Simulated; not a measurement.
What PBE and r²SCAN cost for KSrAg4

The system is a crystal of composition KSrAg4. A run at the r²SCAN level (6 atoms, 8×8×8 k mesh) needed 89 s, on 1 thread of an Intel Xeon 6975P-C (Granite Rapids). Every run below took under five minutes.

Cell: 6 atoms, space group F-43m, edges of 5.957 Å, angles of 60°, 24.92 Å³ per atom. Single points with forces, stress, bands on a path, DOS, Bader charges, populations and fields on a grid, run with an electronic-structure code. Settings: an 8×8×8 k mesh; no spin polarisation. Each run used 1 thread of an Intel Xeon 6975P-C (Granite Rapids).

Method  Basis        Gap (eV)  Pressure (GPa)  Wall time
PBE     PAW, 420 eV  none      0.0             70 s
r²SCAN  PAW, 500 eV  none      −1.4            89 s

No ratio is drawn from the two times, since the runs differ in settings.

The r²SCAN run was launched with:
    dft run input.yaml --threads 1 --pin off --max-ram 2560MiB --backend cpu --events-out ev --progress --plain --runs-dir out

Each time is the wall time of a single run on a shared host, where other jobs can slow it. The times of the program are those of a development build of December 2026. Results belong to these settings; their convergence is not shown here.
